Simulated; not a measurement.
What PBE and CCSD(T) cost for C2H7BO2Se

C2H7BO2Se (SMILES CC[Se]B(O)O) has 13 atoms, and is taken here as neutral and with spin multiplicity 1. A run at the CCSD(T)/def2-TZVPP level (301 basis functions) took 7.0 s, on one NVIDIA H100 GPU and 2 threads of an AMD EPYC 7R13 (Zen 3). Every run below took under ten seconds.

Neighbour distances include: C–Se 1.96 Å, B–Se 1.96 Å, B–O 1.36 to 1.37 Å, C–C 1.51 Å. Single points, computed with an electronic-structure code. Each run used one NVIDIA H100 GPU and 2 threads of an AMD EPYC 7R13 (Zen 3).

Method     Basis                       Energy (hartree)  Correlation energy (hartree)  HOMO–LUMO gap (eV)  Dipole (D)  Wall time  Notes
PBE-D4     def2-TZVPP (301 functions)  −2656.85890       –                             4.68                0.51        2.4 s      also forces
r²SCAN-D4  def2-TZVPP (301 functions)  −2657.37639       –                             5.29                0.56        2.7 s      also forces
PBE0-D4    def2-TZVPP (301 functions)  −2656.95526       –                             6.72                –           1.9 s
ωB97M-V    def2-TZVPP (301 functions)  −2657.28806       –                             10.60               0.56        5.5 s      also forces
ωB97X-V    def2-TZVPP (301 functions)  −2657.22299       –                             11.03               –           3.5 s
B2PLYP     def2-TZVPP (301 functions)  −2656.94846       –                             –                   –           2.9 s      14 frozen orbitals
MP2        def2-QZVPP (584 functions)  −2655.94538       −1.57243                      –                   –           7.5 s      14 frozen orbitals
CCSD(T)    def2-TZVPP (301 functions)  −2655.59509       −1.28129                      –                   –           7.0 s      14 frozen orbitals

No ratio to PBE-D4/def2-TZVPP is drawn for the higher levels, because of different settings or a GPU on a shared host.

The CCSD(T)/def2-TZVPP run was launched with:
    dft run in.yaml --threads 2 --pin off --events-out ev --progress --plain --max-ram 22528MiB --backend cuda --devices 0, --max-vram 18GiB

Each time is the wall time of a single run on a shared host, where other jobs can slow it. Other jobs may have used the GPU too. The program was a development build of December 2026, and later builds may differ in speed. Unless noted, its times include a search for a lower state from other starts. Results belong to these settings; their convergence is not shown here.
